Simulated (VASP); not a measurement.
# IrAl4Si2Br: results and run times by method

The system is a crystal of composition IrAl4Si2Br. A run at the HSE06 level (8 atoms, 3×3×1 k mesh) took 2.7 min in VASP, with 1 MPI rank on an Intel Xeon Platinum 8375C (Ice Lake). Every run below took under five minutes.

Cell: 8 atoms, space group P4/mmm, edges of 4.200, 4.200 and 8.280 Å, angles of 90°, 18.26 Å³ per atom. Single points with forces and stress, run with VASP 6.6.1. Settings: no spin polarisation.

| Method | Basis | k mesh | Gap (eV) | Pressure (GPa) | Largest force (eV/Å) | Wall time | Hardware | Notes |
| --- | --- | --- | --- | --- | --- | --- | --- | --- |
| PBE | PAW (Al, Br, Ir, Si), 500 eV | 8×8×4 | none | 2.3 | 0.626 | 96 s | 1 MPI rank, AMD EPYC (Zen 5) | also fields on a grid |
| HSE06 | PAW (Al, Br, Ir, Si), 400 eV | 3×3×1 | none | 0.7 | 0.421 | 2.7 min | 1 MPI rank, Intel Xeon Platinum 8375C (Ice Lake) |  |

No ratio is drawn from the two times, since the runs differ in hardware and settings. The time of HSE06 includes a first step with PBE, which took 8.7 s.

Each step of the HSE06 run was launched with `mpirun -np 1 vasp_std > vasp.out`.

Times are wall-clock times, each measured once on a shared host, where other jobs can slow it. The 3×3×1 mesh is coarse, and a denser one would cost more. Results belong to these settings; their convergence is not shown here.
